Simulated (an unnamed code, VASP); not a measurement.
# How long does r²SCAN take for CsLi2Cl3?

The system is a crystal of composition CsLi2Cl3. A relaxation of cell and atoms at the r²SCAN+rVV10 level (6 atoms, 4×4×6 k mesh) needed 82 s in the unnamed code, on 2 threads of an Arm Neoverse V2.

Starting cell: 6 atoms, space group Cmmm, edges of 8.712, 8.712 and 3.618 Å, angles of 90°, 90° and 140.6°, 29.06 Å³ per atom. Relaxation of cell and atoms, computed with the unnamed code. Settings: plane waves to 500 eV with PAW; a 4×4×6 k mesh; no spin polarisation. r²SCAN+rVV10 took 82 s on 2 threads of an Arm Neoverse V2. Result: relaxed volume 29.02 Å³/atom, gap 3.29 eV.

The cell is the same as at the start above. Single point with forces and stress, computed with VASP 6.6.1. Settings: plane waves to 750 eV with PAW (Cl, Cs_sv, Li_sv); a 4×4×4 k mesh; no spin polarisation; PBEsol with 1 MPI rank on an Intel Xeon. Result: gap 2.74 eV, pressure 0.0 GPa.

The r²SCAN+rVV10 run was launched with `dft run input.yaml --threads 2 --pin off --max-ram 2211MiB --backend cpu --events-out ev --progress --plain --runs-dir out`.

Times are wall-clock times, each measured once on a shared host, where other jobs can slow it. The unnamed code was a development build of December 2026, and later builds may differ in speed. Gaps are read on the k mesh, which can miss the band edges. The results hold for the settings shown, and need not be converged.
